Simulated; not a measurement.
# What PBE and B3LYP cost for C32H18O8

C32H18O8 has 58 atoms, and is taken here with a charge of −1 and with spin multiplicity 2. A run at the B3LYP-D4/def2-SVP level (650 basis functions) took 12 s, on one NVIDIA H100 GPU and 2 threads of an AMD EPYC 7R13 (Zen 3), building on an earlier run. Every run below took under a minute.

Neighbour distances: C–O 1.36 to 1.37 Å, C–C 1.38 to 1.44 Å, C–H 1.09 to 1.10 Å. Single points, computed with an electronic-structure code. Settings: def2-SVP (650 functions); unrestricted; no search from other starts; density fitting. Each one ran with one NVIDIA H100 GPU and 2 threads of an AMD EPYC 7R13 (Zen 3).
- PBE-D4 (started from an earlier run): 10 s; energy −1828.63418 hartree
- B3LYP-D4 (started from an earlier run): 12 s; energy −1830.74721 hartree
- PBE0-D4: 9.5 s; energy −1828.66087 hartree

No ratio to PBE-D4 is drawn for B3LYP-D4 or PBE0-D4, because of different settings or a start from an earlier run. The highest filled level lies above zero in at least one run, where the extra charge is then held only by the finite basis.

The B3LYP-D4 run was launched with `dft run in.yaml --threads 2 --pin off --events-out ev --progress --plain --max-ram 32768MiB --backend cuda --devices 0, --max-vram 18GiB`.

Times are wall-clock times, each measured once on a host shared with other jobs, which makes it rough. Other jobs may have used the GPU too. The times of the program are those of a development build of December 2026. Results belong to these settings; their convergence is not shown here.
